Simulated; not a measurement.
# CHFNaSi: results and run times by method

CHFNaSi has 5 atoms, and is taken here as neutral and with spin multiplicity 2. A run at the CCSD(T)/def2-SVP level (66 basis functions) needed 14 s, on 1 thread of an Arm Neoverse V1.

Neighbour distances include: Na–Si 2.85 Å, Si–F 1.75 Å, Si–C 1.74 Å, Na–F 2.15 Å. Single points, computed with an electronic-structure code. Settings: unrestricted. Each run used 1 thread of an Arm Neoverse V1.

| Method | Basis | Energy (hartree) | Correlation energy (hartree) | Dipole (D) | Wall time | Notes |
| --- | --- | --- | --- | --- | --- | --- |
| PBE0 | def2-TZVPD (164 functions) | −590.00774 | – | 6.52 | 20 s | also forces |
| MP2 | def2-TZVPP (150 functions) | −589.38324 | −0.66211 | – | 18 s | 8 frozen orbitals |
| CCSD(T) | def2-SVP (66 functions) | −588.81849 | −0.43030 | – | 14 s | 8 frozen orbitals |

No ratio to PBE0/def2-TZVPD is drawn for MP2/def2-TZVPP or CCSD(T)/def2-SVP, since the runs differ in settings. ⟨S²⟩ of the unrestricted determinant reaches 0.95, against 0.75 for a pure spin state.

Another geometry was used too. Neighbour distances include: Na–Si 2.80 Å, Si–F 1.69 Å, Si–C 1.76 Å, Na–F 2.74 Å. Single point, run with an electronic-structure code. Settings: def2-SVP (66 functions); unrestricted; no search from other starts. r²SCAN-D4 took 5.4 s on 1 thread of an Arm Neoverse V1. Result: energy −589.91555 hartree.

The CCSD(T)/def2-SVP run was launched with `dft run input.yaml --threads 1 --pin off --max-ram 2610MiB --events-out events.jsonl --progress --plain --runs-dir runs`.

Each time is the wall time of a single run on a shared host, where other jobs can slow it. The times of the program are those of a development build of December 2026. Unless noted, its times include a search for a lower state from other starts. Results belong to these settings; their convergence is not shown here.
